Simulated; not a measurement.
# What PBE and MP2 cost for As4S2

As4S2 has 6 atoms, and is taken here with a charge of +1 and with spin multiplicity 2. A run at the MP2/def2-TZVP level (266 basis functions) needed 28 s, on 4 threads of an Arm Neoverse V1, building on an earlier run. Every run below took under a minute.

Neighbour distances: As–As 2.48 to 2.64 Å, As–S 2.20 to 2.42 Å. Single points, computed with an electronic-structure code. Settings: def2-TZVP (266 functions); unrestricted; no search from other starts; started from an earlier run. Hardware for each run: 4 threads of an Arm Neoverse V1.
- LDA: 4.9 s; energy −9723.95161 hartree
- PBE-D4 (also forces): 12 s; energy −9738.13946 hartree
- r²SCAN-D4: 26 s; energy −9739.68940 hartree
- BHLYP-D4: 28 s; energy −9739.69950 hartree
- PBE0-D4: 29 s; energy −9738.42700 hartree
- MP2 (46 frozen orbitals): 28 s; energy −9733.07071 hartree, correlation energy −1.36081 hartree

No ratio to PBE-D4 is drawn for the higher levels, since the runs differ in settings. ⟨S²⟩ of the unrestricted determinant reaches 0.98, against 0.75 for a pure spin state.

The MP2 run was launched with `dft run in.yaml --threads 4 --pin off --events-out ev --progress --plain --max-ram 4787MiB`.

Each time is the wall time of a single run on a host shared with other jobs, which makes it rough. The times of the program are those of a development build of December 2026. The results hold for the settings shown, and need not be converged.
